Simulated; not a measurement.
# What HF and r²SCAN cost for CAlBSe

CAlBSe has 4 atoms, and is taken here as neutral and with spin multiplicity 1. A run at the r²SCAN-D4/def2-SVP level (78 basis functions) needed 7.9 s, on 1 thread of an AMD EPYC (Zen 3). Every run below took under ten seconds.

Neighbour distances: C–Se 1.79 Å, Al–C 2.11 Å, Al–B 1.97 Å, B–C 1.42 Å. Single points, run with an electronic-structure code. Hardware for each run: 1 thread of an AMD EPYC (Zen 3).

| Method | Basis | Energy (hartree) | Wall time | Notes |
| --- | --- | --- | --- | --- |
| r²SCAN-D4 | def2-SVP (78 functions) | −2706.30000 | 7.9 s | no search from other starts |
| HF | STO-3G (37 functions) | −2674.08565 | 6.7 s |  |

No cost ratio is given, since the runs differ in settings. A busy host probably lengthened the runs of r²SCAN-D4/def2-SVP and HF/STO-3G.

The r²SCAN-D4/def2-SVP run was launched with `dft run input.yaml --threads 1 --pin off --max-ram 2610MiB --events-out events.jsonl --progress --plain --runs-dir runs`.

Times are wall-clock times, each measured once on a host shared with other jobs, which makes it rough. The program was a development build of December 2026, and later builds may differ in speed. Unless noted, its times include a search for a lower state from other starts. The results hold for the settings shown, and need not be converged.
